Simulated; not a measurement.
The cost of calculations on CH6GeOSi

CH6GeOSi (SMILES [H][Ge-]=[O+][SiH2]C) has 10 atoms, and is taken here as neutral and with spin multiplicity 1. A run at the CCSD(T)/def2-SVP level (108 basis functions) finished in 13 s, on 2 threads of an Intel Xeon at 2.7 GHz. Every run below took under a minute.

Neighbour distances include: Ge–O 1.81 Å, Si–O 1.67 Å, Si–C 1.88 Å, Ge–H 1.63 Å. Single points, computed with an electronic-structure code. Each one ran with 2 threads of an Intel Xeon at 2.7 GHz.

Method   Basis                       Energy (hartree)  Correlation energy (hartree)  HOMO–LUMO gap (eV)  Dipole (D)  Wall time  Notes
PBE0     def2-TZVPD (228 functions)  −2483.02021       –                             4.42                0.63        12 s       also forces
MP2      def2-TZVPP (236 functions)  −2481.41091       −0.77153                      –                   –           6.6 s      16 frozen orbitals
CCSD(T)  def2-SVP (108 functions)    −2480.82583       −0.69970                      –                   –           13 s       16 frozen orbitals

No ratio to PBE0/def2-TZVPD is drawn for MP2/def2-TZVPP or CCSD(T)/def2-SVP, since the runs differ in settings.

Another geometry was used too. Neighbour distances include: Ge–O 1.74 Å, Si–O 1.64 Å, Si–C 1.90 Å, Ge–H 1.70 Å. Single point, run with an electronic-structure code. Settings: def2-SVP (108 functions); no search from other starts. r²SCAN-D4 took 1.7 s on 2 threads of an Intel Xeon at 2.7 GHz. Result: energy −2482.92966 hartree.

The CCSD(T)/def2-SVP run was launched with:
    dft run input.yaml --threads 2 --pin off --max-ram 4350MiB --events-out events.jsonl --progress --plain --runs-dir runs

Each time is the wall time of a single run on a shared host, where other jobs can slow it. The program was a development build of December 2026, and later builds may differ in speed. Unless noted, its times include a search for a lower state from other starts. The results hold for the settings shown, and need not be converged.
